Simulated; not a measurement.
# Timings for In2Ga3: PBE, PBE0 and more

In2Ga3 has 5 atoms, and is taken here with a charge of +1 and with spin multiplicity 1. A run at the PBE0-D4/def2-TZVP level (244 basis functions) took 20 s, on 4 threads of an Arm Neoverse V1.

Neighbour distances: In–Ga 2.68 to 3.27 Å, Ga–Ga 2.54 Å. Single points, run with an electronic-structure code. Settings: def2-TZVP (244 functions); no search from other starts; core potential. Each one ran with 4 threads of an Arm Neoverse V1.

| Method | Energy (hartree) | HOMO–LUMO gap (eV) | Wall time | Notes |
| --- | --- | --- | --- | --- |
| PBE-D4 | −6153.84279 | 0.05 | 5.5 s | started from an earlier run |
| r²SCAN-D4 | −6154.77906 | 0.19 | 12 s | started from an earlier run |
| PBE0-D4 | −6153.92594 | 1.21 | 20 s |  |

No ratio to PBE-D4 is drawn for r²SCAN-D4 or PBE0-D4, because of different settings or a start from an earlier run.

The PBE0-D4 run was launched with `dft run in.yaml --threads 4 --pin off --events-out ev --progress --plain --max-ram 4787MiB`.

Times are wall-clock times, each measured once on a shared host, where other jobs can slow it. The program was a development build of December 2026, and later builds may differ in speed. Results belong to these settings; their convergence is not shown here.
